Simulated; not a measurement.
# What LDA and CCSD(T) cost for GeNH2ClF

GeNH2ClF (SMILES [NH2][Ge]([F])[Cl]) has 6 atoms, and is taken here as neutral and with spin multiplicity 2. A run at the CCSD(T)/aug-cc-pVTZ level (247 basis functions) needed 10 s, on one NVIDIA H100 GPU and 2 threads of an AMD EPYC 7R13 (Zen 3). Every run below took under a minute.

Neighbour distances: Ge–Cl 2.16 Å, Ge–F 1.74 Å, Ge–N 1.83 Å, N–H 1.01 Å. Single points, computed with an electronic-structure code. Settings: unrestricted.

| Method | Basis | Energy (hartree) | Correlation energy (hartree) | Dipole (D) | Wall time | Hardware | Notes |
| --- | --- | --- | --- | --- | --- | --- | --- |
| LDA | def2-TZVPP (180 functions) | −2687.42946 | – | – | 1.8 s | 2 threads, AMD EPYC 7R13 (Zen 3) |  |
| BLYP-D4 | def2-TZVPP (180 functions) | −2693.20334 | – | – | 4.7 s | 2 threads, AMD EPYC 7R13 (Zen 3) |  |
| B97M-V | def2-TZVPP (180 functions) | −2692.60343 | – | – | 12 s | 2 threads, AMD EPYC 7R13 (Zen 3) |  |
| r²SCAN-D4 | def2-TZVPP (180 functions) | −2693.05329 | – | 3.47 | 9.1 s | 2 threads, AMD EPYC 7R13 (Zen 3) | also forces |
| HSE06-D4 | def2-TZVPP (180 functions) | −2692.57708 | – | – | 8.0 s | 2 threads, AMD EPYC 7R13 (Zen 3) |  |
| LC-ωPBE | def2-TZVPP (180 functions) | −2692.66685 | – | – | 7.0 s | 2 threads, AMD EPYC 7R13 (Zen 3) |  |
| PBE0-D4 | def2-TZVPP (180 functions) | −2692.59070 | – | – | 7.0 s | 2 threads, AMD EPYC 7R13 (Zen 3) |  |
| PBE-QIDH | def2-TZVPP (180 functions) | −2692.15500 | – | – | 7.5 s | 2 threads, AMD EPYC 7R13 (Zen 3) | 16 frozen orbitals |
| MP2 | def2-QZVPP (333 functions) | −2691.34640 | −1.20096 | – | 2.8 s | 1 × NVIDIA H100 + 2 threads, AMD EPYC 7R13 (Zen 3) | 16 frozen orbitals |
| RPA@PBE | def2-TZVPP (180 functions) | −2691.37987 | −1.36947 | – | 9.1 s | 2 threads, AMD EPYC 7R13 (Zen 3) | 16 frozen orbitals |
| CCSD(T) | def2-TZVPP (180 functions) | −2691.01542 | −0.93260 | – | 3.6 s | 1 × NVIDIA H100 + 2 threads, AMD EPYC 7R13 (Zen 3) | 16 frozen orbitals |
| CCSD(T) | aug-cc-pVTZ (247 functions) | −2691.03264 | −0.90741 | – | 10 s | 1 × NVIDIA H100 + 2 threads, AMD EPYC 7R13 (Zen 3) | 16 frozen orbitals |

No ratio to LDA/def2-TZVPP is drawn for the higher levels, because of different hardware or settings or searches for a lower state. A busy host probably lengthened the run of LC-ωPBE/def2-TZVPP.

The CCSD(T)/aug-cc-pVTZ run was launched with `dft run in.yaml --threads 2 --pin off --events-out ev --progress --plain --max-ram 22528MiB --backend cuda --devices 0, --max-vram 18GiB`.

Each time is the wall time of a single run on a host shared with other jobs, which makes it rough. Other jobs may have used the GPU too. The times of the program are those of a development build of December 2026. Unless noted, its times include a search for a lower state from other starts. The results hold for the settings shown, and need not be converged.
